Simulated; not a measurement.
# Timings for ZrH2SeOClF: PBE, CCSD(T) and more

ZrH2SeOClF (SMILES [OH][Zr]([F])([Cl])[SeH]) has 7 atoms, and is taken here as neutral and with spin multiplicity 1. A run at the CCSD(T)/def2-TZVPP level (236 basis functions) needed 6.0 min, on 4 threads of an Arm Neoverse V2.

Neighbour distances include: Zr–Se 2.58 Å, Zr–Cl 2.35 Å, Zr–F 1.89 Å, Zr–O 1.89 Å. Single points, run with an electronic-structure code. Settings: core potential. Hardware for each run: 4 threads of an Arm Neoverse V2.

| Method | Basis | Energy (hartree) | Correlation energy (hartree) | HOMO–LUMO gap (eV) | Dipole (D) | Wall time | Notes |
| --- | --- | --- | --- | --- | --- | --- | --- |
| BLYP-D4 | def2-TZVPP (236 functions) | −3085.47298 | – | 3.72 | – | 3.0 s |  |
| revPBE-D4 | def2-TZVPP (236 functions) | −3085.17897 | – | 3.81 | – | 2.7 s |  |
| B97M-V | def2-TZVPP (236 functions) | −3084.86352 | – | 4.25 | – | 12 s |  |
| r²SCAN-D4 | def2-TZVPP (236 functions) | −3085.38076 | – | 4.21 | 3.24 | 7.0 s | also forces |
| HSE06-D4 | def2-TZVPP (236 functions) | −3084.83547 | – | 4.95 | – | 5.0 s |  |
| PBE0-D4 | def2-TZVPP (236 functions) | −3084.84874 | – | 5.72 | – | 4.2 s |  |
| r²SCAN0-D4 | def2-TZVPP (236 functions) | −3085.30054 | – | 6.00 | – | 8.0 s |  |
| PBE-QIDH | def2-TZVPP (236 functions) | −3084.36473 | – | – | – | 8.0 s | 16 frozen orbitals |
| MP2 | def2-QZVPP (414 functions) | −3083.52747 | −1.72133 | – | – | 21 s | 16 frozen orbitals |
| RPA@PBE | def2-TZVPP (236 functions) | −3083.61530 | −1.97243 | – | – | 6.5 s | 16 frozen orbitals |
| CCSD(T) | def2-TZVPP (236 functions) | −3083.10426 | −1.37085 | – | – | 6.0 min | 16 frozen orbitals |

With matching settings and hardware, PBE-QIDH/def2-TZVPP took about 2.7 times as long as BLYP-D4/def2-TZVPP, RPA@PBE/def2-TZVPP about 2.2 times and CCSD(T)/def2-TZVPP about 120 times. No ratio to BLYP-D4/def2-TZVPP is drawn for r²SCAN-D4/def2-TZVPP or MP2/def2-QZVPP, since the runs differ in settings.

Neighbour distances include: Zr–Se 2.58 Å, Zr–Cl 2.35 Å, Zr–F 1.89 Å, Zr–O 1.89 Å. Single points, run with an electronic-structure code. Settings: core potential.

| Method | Basis | Energy (hartree) | Correlation energy (hartree) | HOMO–LUMO gap (eV) | Dipole (D) | Wall time | Hardware | Notes |
| --- | --- | --- | --- | --- | --- | --- | --- | --- |
| PBE-D4 | def2-TZVPP (236 functions) | −3084.76910 | – | 3.82 | 2.42 | 7.5 s | 2 threads, AMD EPYC 7R13 (Zen 3) | also forces |
| MP2 | def2-QZVPP (414 functions) | −3083.52840 | −1.72150 | – | – | 10 s | 1 × NVIDIA H100 + 2 threads, AMD EPYC 7R13 (Zen 3) | 16 frozen orbitals |
| CCSD(T) | def2-TZVPP (236 functions) | −3083.10511 | −1.37094 | – | – | 12 s | 1 × NVIDIA H100 + 2 threads, AMD EPYC 7R13 (Zen 3) | 16 frozen orbitals |

No ratio to PBE-D4/def2-TZVPP is drawn for MP2/def2-QZVPP or CCSD(T)/def2-TZVPP, since the runs differ in hardware and settings. A busy host probably lengthened the runs of MP2/def2-QZVPP and CCSD(T)/def2-TZVPP.

Neighbour distances at the start include: Zr–Se 2.51 Å, Zr–Cl 2.27 Å, Zr–F 1.85 Å, Zr–O 1.83 Å. Geometry optimisation, computed with an electronic-structure code. Settings: def2-TZVP (199 functions); core potential. PBE0-D4 took 68 s on one NVIDIA H100 GPU and 2 threads of an AMD EPYC 7R13 (Zen 3). Result: energy −3084.84284 hartree, dipole 2.46 D.

The CCSD(T)/def2-TZVPP (CPU) run was launched with `dft run in.yaml --threads 4 --pin off --events-out ev --progress --plain --max-ram 10444MiB`.

Each time is the wall time of a single run on a host shared with other jobs, which makes it rough. Other jobs may have used the GPU too. The program was a development build of December 2026, and later builds may differ in speed. Unless noted, its times include a search for a lower state from other starts. The results hold for the settings shown, and need not be converged.
